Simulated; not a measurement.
# ZnAl2Se4: results and run times by method

The system is a crystal of composition ZnAl2Se4. A run at the r²SCAN level (14 atoms, 5×5×5 k mesh) took 61 s, on 1 thread of an Arm Neoverse V1. Every run below took under five minutes.

Cell: 14 atoms, space group Fd-3m, edges of 7.471 Å, angles of 60°, 21.06 Å³ per atom. Single points with forces, stress, populations and field gradients, run with an electronic-structure code. Settings: a 5×5×5 k mesh; no spin polarisation. Each one ran with 1 thread of an Arm Neoverse V1.
- PBE (plane waves to 420 eV with PAW; also fields on a grid): 31 s; gap 1.56 eV, pressure 2.5 GPa, largest force 0.009 eV/Å
- r²SCAN (plane waves to 500 eV with PAW): 61 s; gap 2.14 eV, pressure 0.6 GPa, largest force 0.044 eV/Å

No ratio is drawn from the two times, since the runs differ in settings.

The r²SCAN run was launched with `dft run input.yaml --threads 1 --pin off --max-ram 2560MiB --backend cpu --events-out ev --progress --plain --runs-dir out`.

Each time is the wall time of a single run on a host shared with other jobs, which makes it rough. The times of the program are those of a development build of December 2026. Gaps are read on the k mesh, which can miss the band edges. The results hold for the settings shown, and need not be converged.
